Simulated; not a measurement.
What PBE and CCSD(T) cost for Mg4Zn2

Mg4Zn2 has 6 atoms, and is taken here with a charge of +1 and with spin multiplicity 2. A run at the CCSD(T)/def2-SVP level (134 basis functions) finished in 1.9 min, on 4 threads of an Intel Xeon 6975P-C (Granite Rapids), building on an earlier run. Every run below took under five minutes.

Neighbour distances: Mg–Zn 2.69 to 3.05 Å, Mg–Mg 3.06 to 3.15 Å. Single points, run with an electronic-structure code. Settings: unrestricted; no search from other starts. Each run used 4 threads of an Intel Xeon 6975P-C (Granite Rapids).

Method   Basis                      Energy (hartree)  Correlation energy (hartree)  Wall time  Notes
PBE      def2-TZVP (224 functions)  −4357.91322       –                             5.5 s      started from an earlier run; also forces
r²SCAN   def2-TZVP (224 functions)  −4358.78172       –                             17 s       started from an earlier run
HF       STO-3G (72 functions)      −4303.16307       –                             8.0 s
BHLYP    def2-TZVP (224 functions)  −4358.81457       –                             12 s       started from an earlier run
HSE06    def2-TZVP (224 functions)  −4357.98364       –                             11 s       started from an earlier run
PBE0     def2-TZVP (224 functions)  −4358.00616       –                             10 s       started from an earlier run
B2PLYP   def2-TZVP (224 functions)  −4358.03628       –                             15 s       22 frozen orbitals; started from an earlier run
MP2      def2-TZVP (224 functions)  −4355.44870       −1.61770                      18 s       22 frozen orbitals; started from an earlier run
CCSD(T)  def2-SVP (134 functions)   −4353.83150       −0.77054                      1.9 min    22 frozen orbitals; started from an earlier run

No ratio to PBE/def2-TZVP is drawn for the higher levels, since the runs differ in settings. ⟨S²⟩ of the unrestricted determinant reaches 5.13, against 0.75 for a pure spin state.

The CCSD(T)/def2-SVP run was launched with:
    dft run in.yaml --threads 4 --pin off --events-out ev --progress --plain --max-ram 4787MiB

Times are wall-clock times, each measured once on a shared host, where other jobs can slow it. The program was a development build of December 2026, and later builds may differ in speed. Results belong to these settings; their convergence is not shown here.
